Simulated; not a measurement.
# Si3N2H11ClF at 12 levels of theory: results, times and hardware

Si3N2H11ClF has 18 atoms, and is taken here as neutral and with spin multiplicity 2. A run at the CCSD(T)/def2-TZVPP level (415 basis functions) finished in 97 s, on one NVIDIA H100 GPU and 4 threads of an AMD EPYC 7R13 (Zen 3). Every run below took under five minutes.

Neighbour distances: Si–N 1.71 to 1.83 Å, Cl–H 1.43 Å, Si–H 1.48 to 1.50 Å, N–H 1.02 to 1.24 Å. No bond of normal length joins Si3N2H10, HCl and F, which come within 1.18 Å. The geometry comes from a search for a transition state. Single points, computed with an electronic-structure code. Settings: unrestricted.

| Method | Basis | Energy (hartree) | Correlation energy (hartree) | Wall time | Hardware | Notes |
| --- | --- | --- | --- | --- | --- | --- |
| LDA | def2-TZVPP (415 functions) | −1538.27749 | – | 9.0 s | 1 × NVIDIA H100 + 4 threads, AMD EPYC 7R13 (Zen 3) |  |
| PBE-D4 | def2-TZVPP (415 functions) | −1543.97828 | – | 6.5 s | 1 × NVIDIA H100 + 4 threads, AMD EPYC 7R13 (Zen 3) |  |
| B97M-V | def2-TZVPP (415 functions) | −1544.43712 | – | 6.5 s | 1 × NVIDIA H100 + 4 threads, AMD EPYC 7R13 (Zen 3) |  |
| r²SCAN-D4 | def2-TZVPP (415 functions) | −1544.63691 | – | 5.5 s | 1 × NVIDIA H100 + 4 threads, AMD EPYC 7R13 (Zen 3) |  |
| HF | STO-3G (62 functions) | −1523.31068 | – | 0.60 s | 4 threads, AMD EPYC 7R13 (Zen 3) |  |
| B3LYP-D4 | def2-TZVPP (415 functions) | −1544.96160 | – | 6.5 s | 1 × NVIDIA H100 + 4 threads, AMD EPYC 7R13 (Zen 3) |  |
| PBE0-D4 | def2-TZVPP (415 functions) | −1544.10884 | – | 4.5 s | 1 × NVIDIA H100 + 4 threads, AMD EPYC 7R13 (Zen 3) |  |
| ωB97M-V | def2-TZVPP (415 functions) | −1544.66194 | – | 5.5 s | 1 × NVIDIA H100 + 4 threads, AMD EPYC 7R13 (Zen 3) |  |
| B2PLYP | def2-TZVPP (415 functions) | −1544.20057 | – | 6.5 s | 1 × NVIDIA H100 + 4 threads, AMD EPYC 7R13 (Zen 3) | 23 frozen orbitals |
| MP2 | def2-QZVPP (781 functions) | −1542.67272 | −1.39057 | 8.5 s | 1 × NVIDIA H100 + 4 threads, AMD EPYC 7R13 (Zen 3) | 23 frozen orbitals |
| RPA@PBE | def2-TZVPP (415 functions) | −1543.29848 | −2.17527 | 6.5 s | 1 × NVIDIA H100 + 4 threads, AMD EPYC 7R13 (Zen 3) | 23 frozen orbitals |
| CCSD(T) | def2-TZVPP (415 functions) | −1542.64677 | −1.41482 | 97 s | 1 × NVIDIA H100 + 4 threads, AMD EPYC 7R13 (Zen 3) | 23 frozen orbitals |

No ratio to PBE-D4/def2-TZVPP is drawn for the higher levels, because of different settings or searches for a lower state.

The CCSD(T)/def2-TZVPP run was launched with `dft run in.yaml --threads 4 --pin off --events-out ev --progress --plain --max-ram 66560MiB --backend cuda --devices 0, --max-vram 37GiB`.

Each time is the wall time of a single run on a shared host, where other jobs can slow it. Other jobs may have used the GPU too. The program was a development build of December 2026, and later builds may differ in speed. Unless noted, its times include a search for a lower state from other starts. The results hold for the settings shown, and need not be converged.
